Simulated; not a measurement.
# Timings for Be9H26O9: PBE and PBE0

Be9H26O9 has 44 atoms, and is taken here as neutral and with spin multiplicity 3, which need not be its ground state. A run at the PBE0-D4/def2-TZVP level (606 basis functions) needed 7.0 s, on one NVIDIA H100 GPU and 2 threads of an AMD EPYC 7R13 (Zen 3).

Neighbour distances include: Be–O 1.57 to 1.93 Å, Be–Be 2.33 to 2.34 Å, O–H 0.96 to 0.98 Å, Be–H 1.35 to 1.58 Å. No bond of normal length joins its 5 pieces, which come within 1.97 Å. Single points, computed with an electronic-structure code. Settings: def2-TZVP (606 functions); unrestricted; no search from other starts; density fitting. Hardware for each run: one NVIDIA H100 GPU and 2 threads of an AMD EPYC 7R13 (Zen 3).

| Method | Energy (hartree) | Wall time | Notes |
| --- | --- | --- | --- |
| PBE-D4 | −825.20387 | 8.1 s | started from an earlier run |
| PBE0-D4 | −825.25191 | 7.0 s |  |

No cost ratio is given, since the runs differ in settings.

The PBE0-D4 run was launched with `dft run in.yaml --threads 2 --pin off --events-out ev --progress --plain --max-ram 22528MiB --backend cuda --devices 0, --max-vram 18GiB`.

Times are wall-clock times, each measured once on a shared host, where other jobs can slow it. Other jobs may have used the GPU too. The times of the program are those of a development build of December 2026. The results hold for the settings shown, and need not be converged.
